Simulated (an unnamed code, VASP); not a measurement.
# Timings for Ba3Ge2Si2: PBEsol and r²SCAN

The system is a periodic cell of composition Ba3Ge2Si2. A run at the r²SCAN level (7 atoms, 4×4×2 shifted k mesh) needed 13 min in VASP, with 1 MPI rank on an AMD EPYC 7R43 (Zen 3).

Cell: 7 atoms, space group P1, edges of 5.139, 4.326 and 10.867 Å, angles of 76.3°, 104.7° and 93.7°, 32.43 Å³ per atom. Single points with forces and stress, computed with VASP 6.6.1. Settings: a 4×4×2 shifted k mesh; no spin polarisation.

| Method | Basis | Gap (eV) | Pressure (GPa) | Largest force (eV/Å) | Wall time | Hardware | Notes |
| --- | --- | --- | --- | --- | --- | --- | --- |
| PBEsol | PAW (Ba_sv, Ge_d, Si), 500 eV | none | −1.3 | 5.249 | 1.7 min | 1 MPI rank, AMD EPYC (Zen 5) |  |
| r²SCAN | PAW (Ba_sv, Ge_d, Si), 520 eV | none | 0.1 | 5.473 | 13 min | 1 MPI rank, AMD EPYC 7R43 (Zen 3) | also populations |

No cost ratio is given, since the runs differ in hardware and settings. The forces show that the atoms are well away from equilibrium. The time of r²SCAN includes a first step with PBE, which took 2.9 min.

The starting cell is the same as above. Relaxation of the atoms, computed with the unnamed code. Further output: DOS, populations and fields on a grid. Settings: plane waves to 500 eV with PAW; a 4×4×2 shifted k mesh; no spin polarisation; started from an earlier run. r²SCAN result: no gap.

Each step of the r²SCAN (VASP) run was launched with `mpirun -np 1 vasp_std > vasp.out`.

Each time is the wall time of a single run on a shared host, where other jobs can slow it. The unnamed code was a development build of December 2026. The results hold for the settings shown, and need not be converged.
